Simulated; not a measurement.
# What r²SCAN and CCSD(T) cost for C2SSi

C2SSi (SMILES [Si]=C=C=S) has 4 atoms, and is taken here as neutral and with spin multiplicity 1. A run at the CCSD(T)/def2-TZVPP level (146 basis functions) needed 9.3 s, on 1 thread of an Arm Neoverse V1. Every run below took under ten seconds.

Neighbour distances: C–S 1.56 Å, Si–C 1.69 Å, C–C 1.29 Å. Single points, run with an electronic-structure code. Each one ran with 1 thread of an Arm Neoverse V1.
- PBE0 (def2-TZVPD, 163 functions; also forces): 6.3 s; energy −763.50239 hartree, HOMO–LUMO gap 4.10 eV, dipole 1.70 D
- CCSD(T) (def2-TZVPP, 146 functions; 12 frozen orbitals): 9.3 s; energy −762.76619 hartree, correlation energy −0.61742 hartree

No ratio is drawn from the two times, since the runs differ in settings.

Another geometry was used too. Neighbour distances: C–S 1.58 Å, Si–C 1.76 Å, C–C 1.25 Å. Single point, computed with an electronic-structure code. Settings: def2-SVP (64 functions); no search from other starts. r²SCAN-D4 took 1.7 s on 1 thread of an Arm Neoverse V1. Result: energy −763.44124 hartree.

The CCSD(T)/def2-TZVPP run was launched with `dft run input.yaml --threads 1 --pin off --max-ram 2610MiB --events-out events.jsonl --progress --plain --runs-dir runs`.

Each time is the wall time of a single run on a host shared with other jobs, which makes it rough. The times of the program are those of a development build of December 2026. Unless noted, its times include a search for a lower state from other starts. Results belong to these settings; their convergence is not shown here.
